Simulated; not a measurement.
# The cost of calculations on C6H5NO

C6H5NO (SMILES N#CC1=CC(O)=CC1) has 13 atoms, and is taken here as neutral and with spin multiplicity 1. A run at the CCSD(T)/def2-SVP level (137 basis functions) needed 40 s, on 2 threads of an Intel Xeon at 2.7 GHz. Every run below took under a minute.

Neighbour distances include: C–O 1.35 Å, C–N 1.17 Å, C–C 1.37 to 1.51 Å, O–H 0.97 Å. Single points, computed with an electronic-structure code. Each run used 2 threads of an Intel Xeon at 2.7 GHz.
- MP2 (def2-TZVPP, 318 functions; 8 frozen orbitals): 18 s; energy −360.88481 hartree, correlation energy −1.36348 hartree
- CCSD(T) (def2-SVP, 137 functions; 8 frozen orbitals): 40 s; energy −360.31249 hartree, correlation energy −1.20145 hartree

No ratio is drawn from the two times, since the runs differ in settings.

Another geometry was used too. Neighbour distances include: C–O 1.35 Å, C–N 1.15 Å, C–C 1.35 to 1.50 Å, O–H 0.96 Å. Single point, computed with an electronic-structure code. Settings: def2-SVP (137 functions); no search from other starts. r²SCAN-D4 took 2.6 s on 2 threads of an Intel Xeon at 2.7 GHz. Result: energy −361.10173 hartree, HOMO–LUMO gap 3.28 eV.

The CCSD(T)/def2-SVP run was launched with `dft run input.yaml --threads 2 --pin off --max-ram 5220MiB --events-out events.jsonl --progress --plain --runs-dir runs`.

Each time is the wall time of a single run on a shared host, where other jobs can slow it. The program was a development build of December 2026, and later builds may differ in speed. Unless noted, its times include a search for a lower state from other starts. Results belong to these settings; their convergence is not shown here.
